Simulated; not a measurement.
# Timings for CH6AlNO2Si: LDA, CCSD(T) and more

CH6AlNO2Si (SMILES [NH2][Al]([OH])[SiH]1CO1) has 12 atoms, and is taken here as neutral and with spin multiplicity 1. A run at the CCSD(T)/def2-TZVPP level (292 basis functions) finished in 4.6 min, on 4 threads of an Arm Neoverse V2.

Neighbour distances include: Al–Si 2.43 Å, Si–O 1.69 Å, Al–O 1.69 Å, Al–N 1.77 Å. Single points, run with an electronic-structure code. Each one ran with 4 threads of an Arm Neoverse V2.

| Method | Basis | Energy (hartree) | Correlation energy (hartree) | HOMO–LUMO gap (eV) | Dipole (D) | Wall time | Notes |
| --- | --- | --- | --- | --- | --- | --- | --- |
| LDA | def2-TZVPP (292 functions) | −774.94474 | – | 3.83 | – | 1.4 s |  |
| BLYP-D4 | def2-TZVPP (292 functions) | −779.01359 | – | 3.84 | – | 2.2 s |  |
| B97M-V | def2-TZVPP (292 functions) | −778.86277 | – | 4.16 | – | 10 s |  |
| r²SCAN-D4 | def2-TZVPP (292 functions) | −778.87494 | – | 4.21 | 3.72 | 5.5 s | also forces |
| CAM-B3LYP-D4 | def2-TZVPP (292 functions) | −778.97728 | – | 8.07 | – | 4.1 s |  |
| HSE06-D4 | def2-TZVPP (292 functions) | −778.52445 | – | 5.00 | – | 3.9 s |  |
| PBE0-D4 | def2-TZVPP (292 functions) | −778.54922 | – | 5.77 | – | 3.5 s |  |
| B2PLYP | def2-TZVPP (292 functions) | −778.64119 | – | – | – | 6.5 s | 14 frozen orbitals |
| MP2 | def2-QZVPP (548 functions) | −777.75216 | −1.12967 | – | – | 26 s | 14 frozen orbitals |
| RPA@PBE | def2-TZVPP (292 functions) | −778.20094 | −1.68277 | – | – | 8.5 s | 14 frozen orbitals |
| CCSD(T) | def2-TZVPP (292 functions) | −777.72085 | −1.12694 | – | – | 4.6 min | 14 frozen orbitals |

At the same numerical settings on the same kind of machine, B2PLYP/def2-TZVPP took about 4.8 times as long as LDA/def2-TZVPP, RPA@PBE/def2-TZVPP about 6.3 times and CCSD(T)/def2-TZVPP about 210 times. No ratio to LDA/def2-TZVPP is drawn for r²SCAN-D4/def2-TZVPP or MP2/def2-QZVPP, since the runs differ in settings.

The CCSD(T)/def2-TZVPP run was launched with `dft run in.yaml --threads 4 --pin off --events-out ev --progress --plain --max-ram 10444MiB`.

Each time is the wall time of a single run on a host shared with other jobs, which makes it rough. The program was a development build of December 2026, and later builds may differ in speed. Unless noted, its times include a search for a lower state from other starts. Results belong to these settings; their convergence is not shown here.
